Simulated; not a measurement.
# What HF and r²SCAN cost for B2N2H4Cl2F2

B2N2H4Cl2F2 (SMILES [NH3+][B-](F)(F)[NH+]=[B-](Cl)Cl) has 12 atoms, and is taken here as neutral and with spin multiplicity 1. A run at the r²SCAN-D4/def2-SVP level (140 basis functions) needed 2.7 s, on 2 threads of an Intel Xeon Platinum 8375C (Ice Lake). Every run below took under ten seconds.

Neighbour distances: B–Cl 1.74 to 1.76 Å, B–F 1.37 Å, B–N 1.38 to 1.65 Å, N–H 1.01 to 1.03 Å. Single points, computed with an electronic-structure code. Each run used 2 threads of an Intel Xeon Platinum 8375C (Ice Lake).
- r²SCAN-D4 (def2-SVP, 140 functions; no search from other starts): 2.7 s; energy −1281.23701 hartree, HOMO–LUMO gap 6.83 eV
- HF (STO-3G, 52 functions): 0.65 s; energy −1264.10178 hartree

No ratio is drawn from the two times, since the runs differ in settings.

The r²SCAN-D4/def2-SVP run was launched with `dft run input.yaml --threads 2 --pin off --max-ram 6090MiB --events-out events.jsonl --progress --plain --runs-dir runs`.

Times are wall-clock times, each measured once on a shared host, where other jobs can slow it. The times of the program are those of a development build of December 2026. Unless noted, its times include a search for a lower state from other starts. Results belong to these settings; their convergence is not shown here.
